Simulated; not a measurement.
How long does r²SCAN take for BaMgGe?

The system is a crystal of composition BaMgGe. A relaxation of cell and atoms at the r²SCAN level (6 atoms, 8×8×6 k mesh) needed 3.1 min, on 1 thread of an Arm Neoverse V1.

Starting cell: 6 atoms, space group P4/nmm, edges of 4.681, 4.681 and 7.908 Å, angles of 90°, 28.89 Å³ per atom. Relaxations of cell and atoms, run with an electronic-structure code. Settings: an 8×8×6 k mesh; no spin polarisation. Each run used 1 thread of an Arm Neoverse V1.

Method  Basis        Relaxed volume (Å³/atom)  Gap (eV)  Wall time
PBE     PAW, 420 eV  29.10                     none      2.1 min
r²SCAN  PAW, 500 eV  28.74                     none      3.1 min

No ratio is drawn from the two times, since the runs differ in settings.

The r²SCAN run was launched with:
    dft run input.yaml --threads 1 --pin off --max-ram 2560MiB --backend cpu --events-out ev --progress --plain --runs-dir out

Times are wall-clock times, each measured once on a host shared with other jobs, which makes it rough. The program was a development build of December 2026, and later builds may differ in speed. Results belong to these settings; their convergence is not shown here.
